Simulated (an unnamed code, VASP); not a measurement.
# The cost of calculations on Ca3Yb

The system is a crystal of composition Ca3Yb.

Cell: 4 atoms, space group Pm-3m, edges of 5.469 Å, angles of 90°, 40.89 Å³ per atom. Single points with forces, stress, bands on a path, DOS, Bader charges and populations, computed with the unnamed code. Settings: plane waves to 420 eV with PAW; an 8×8×8 k mesh; no spin polarisation. Each one ran with 1 thread of an Intel Xeon Platinum 8488C (Sapphire Rapids).

| Method | Gap (eV) | Pressure (GPa) | Wall time | Notes |
| --- | --- | --- | --- | --- |
| PBE | none | 0.0 | 43 s | also fields on a grid |
| PBEsol | none | −0.8 | 35 s |  |

No ratio is drawn from the two times, since the runs differ in settings.

Another cell: 4 atoms, space group Pm-3m, edges of 4.783 Å, angles of 90°, 27.36 Å³ per atom. Single point, run with VASP 6.6.1. Settings: plane waves to 800 eV with PAW (Ca_sv, Yb); a 5×5×5 k mesh; no spin polarisation; r²SCAN. Result: pressure 14.1 GPa.

r²SCAN includes a first step with PBE.

Each step of the r²SCAN run was launched with `mpirun -np 1 vasp_std > vasp.out`.

Each time is the wall time of a single run on a host shared with other jobs, which makes it rough. The unnamed code was a development build of December 2026, and later builds may differ in speed. Results belong to these settings; their convergence is not shown here.
